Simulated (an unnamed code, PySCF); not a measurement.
# What LDA and PBE0 cost for C4H9FSi

C4H9FSi (SMILES FCC1C[SiH2]C1) has 15 atoms, and is taken here as neutral and with spin multiplicity 1. An NMR calculation at the PBE0/pcSseg-1 level (154 basis functions) took 18 s in PySCF, on 1 thread of an Arm Neoverse V2.

Neighbour distances include: Si–C 1.91 Å, C–F 1.38 Å, C–C 1.52 to 1.54 Å, Si–H 1.46 Å. NMR calculations, computed with PySCF 2.14.0 (with in-house routines). Settings: pcSseg-1 (154 functions); density fitting. Each run used 1 thread of an Arm Neoverse V2.
- LDA: 15 s; mean C shielding 141.1 ppm, mean H shielding 27.95 ppm, HOMO–LUMO gap 6.26 eV
- PBE0 (also field gradients and fields on a grid): 18 s; mean C shielding 147.3 ppm, mean H shielding 28.62 ppm, HOMO–LUMO gap 8.47 eV

No ratio is drawn from the two times, since the runs differ in settings.

Neighbour distances include: Si–C 1.91 Å, C–F 1.38 Å, C–C 1.52 to 1.54 Å, Si–H 1.46 Å. Single point, computed with the unnamed code. Settings: def2-SVP (133 functions); no search from other starts. r²SCAN-D4 result: energy −546.69703 hartree.

The r²SCAN-D4/def2-SVP run was launched with `dft run input.yaml --threads 4 --pin off --max-ram 7830MiB --events-out events.jsonl --progress --plain --runs-dir runs`.

Times are wall-clock times, each measured once on a host shared with other jobs, which makes it rough. Results belong to these settings; their convergence is not shown here.
